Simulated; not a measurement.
Al31BiN32: results and run times by method

The system is a supercell of composition Al31BiN32 with a charge of +1 per cell. A run at the HSE06 level (64 atoms, 1×1×1 shifted k mesh) finished in 14 s, on one NVIDIA GB200 GPU and 8 threads of an Arm Neoverse V2.

Cell: 64 atoms, edges of 8.755 Å, angles of 90°, 10.49 Å³ per atom. Single points with forces, populations and analysis of states, run with an electronic-structure code. Settings: a 1×1×1 shifted k mesh; spin-polarised; symmetry off. Each one ran with one NVIDIA GB200 GPU and 8 threads of an Arm Neoverse V2.

Method  Basis        Gap (eV)  Largest force (eV/Å)  Net moment (μB)  Wall time
r²SCAN  PAW, 500 eV  0.89      0.060                 1.00             3.7 s
HSE06   PAW, 420 eV  1.56      0.212                 1.00             14 s

No cost ratio is given, since the runs differ in settings.

The HSE06 run was launched with:
    dft run in.yaml --threads 8 --pin off --max-ram 118750MiB --runs-dir r --events-out ev --progress --plain --backend cuda --devices 0, --max-vram 170GiB

Each time is the wall time of a single run on a shared host, where other jobs can slow it. Other jobs may have used the GPU too. The times of the program are those of a development build of December 2026. With spin, its times can include a search for a lower state. Gaps lie between the cell's highest filled and lowest empty level on the k mesh. The 1×1×1 mesh is coarse, and a denser one would cost more. The results hold for the settings shown, and need not be converged.
